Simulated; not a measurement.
C2H3BF2O at 11 levels of theory: results, times and hardware

C2H3BF2O (SMILES CB1OC1(F)F) has 9 atoms, and is taken here as neutral and with spin multiplicity 1. A run at the CCSD(T)/def2-TZVPP level (228 basis functions) finished in 2.7 min, on 4 threads of an Arm Neoverse V1. Every run below took under five minutes.

Neighbour distances include: C–F 1.33 Å, C–O 1.42 Å, B–O 1.36 Å, B–C 1.51 to 1.53 Å. Single points, computed with an electronic-structure code. Hardware for each run: 4 threads of an Arm Neoverse V1.

Method      Basis                       Energy (hartree)  Correlation energy (hartree)  HOMO–LUMO gap (eV)  Dipole (D)  Wall time  Notes
LDA         def2-TZVPP (228 functions)  −375.16421        –                             5.02                –           1.0 s
BLYP-D4     def2-TZVPP (228 functions)  −377.89211        –                             5.19                –           1.8 s
B97M-V      def2-TZVPP (228 functions)  −377.87039        –                             5.88                –           7.5 s
r²SCAN-D4   def2-TZVPP (228 functions)  −377.77252        –                             5.73                3.01        4.1 s      also forces
HSE06-D4    def2-TZVPP (228 functions)  −377.54075        –                             6.87                –           2.4 s
PBE0-D4     def2-TZVPP (228 functions)  −377.55820        –                             7.66                –           2.3 s
r²SCAN0-D4  def2-TZVPP (228 functions)  −377.72254        –                             8.05                –           4.0 s
B2PLYP      def2-TZVPP (228 functions)  −377.70154        –                             –                   –           4.5 s      6 frozen orbitals
MP2         def2-QZVPP (432 functions)  −377.33188        −1.24180                      –                   –           17 s       6 frozen orbitals
RPA@PBE     def2-TZVPP (228 functions)  −377.77228        −1.76858                      –                   –           4.7 s      6 frozen orbitals
CCSD(T)     def2-TZVPP (228 functions)  −377.28269        −1.20923                      –                   –           2.7 min    6 frozen orbitals

At the same numerical settings on the same kind of machine, B2PLYP/def2-TZVPP took about 4.5 times as long as LDA/def2-TZVPP, RPA@PBE/def2-TZVPP about 4.7 times and CCSD(T)/def2-TZVPP about 160 times. No ratio to LDA/def2-TZVPP is drawn for r²SCAN-D4/def2-TZVPP or MP2/def2-QZVPP, since the runs differ in settings.

The CCSD(T)/def2-TZVPP run was launched with:
    dft run in.yaml --threads 4 --pin off --events-out ev --progress --plain --max-ram 10444MiB

Times are wall-clock times, each measured once on a host shared with other jobs, which makes it rough. The program was a development build of December 2026, and later builds may differ in speed. Unless noted, its times include a search for a lower state from other starts. The results hold for the settings shown, and need not be converged.
